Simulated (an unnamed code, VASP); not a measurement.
# Timings for NiAgO2: r²SCAN

The system is a crystal of composition NiAgO2. A relaxation of cell and atoms at the r²SCAN level (8 atoms, 6×4×3 k mesh) took 4.5 min in the unnamed code, on 2 threads of an Arm Neoverse V2, building on an earlier run.

Starting cell: 8 atoms, space group R-3m, edges of 3.012, 5.217 and 6.383 Å, angles of 105.8°, 90° and 90°, 12.07 Å³ per atom. Relaxation of cell and atoms, run with the unnamed code. Further output: DOS, Bader charges, populations and fields on a grid. Settings: plane waves to 500 eV with PAW; a 6×4×3 k mesh; spin-polarised; started from an earlier run. r²SCAN took 4.5 min on 2 threads of an Arm Neoverse V2. Result: relaxed volume 11.31 Å³/atom, no gap, net moment 2.00 μB.

Another cell: 4 atoms, space group R-3m, edges of 6.354 Å, angles of 26.7°, 11.45 Å³ per atom. Single point with forces, stress and populations, run with VASP 6.6.1. Settings: plane waves to 600 eV with PAW (Ag, Ni, O); a 9×9×9 k mesh; spin-polarised; PBEsol. Result: no gap, pressure −4.3 GPa, largest force 0.348 eV/Å, net moment 0.77 μB.

The r²SCAN run was launched with `dft run input.yaml --threads 2 --pin off --max-ram 4096MiB --backend cpu --events-out ev --progress --plain --runs-dir out`.

Each time is the wall time of a single run on a host shared with other jobs, which makes it rough. The times of the unnamed code are those of a development build of December 2026. Results belong to these settings; their convergence is not shown here.
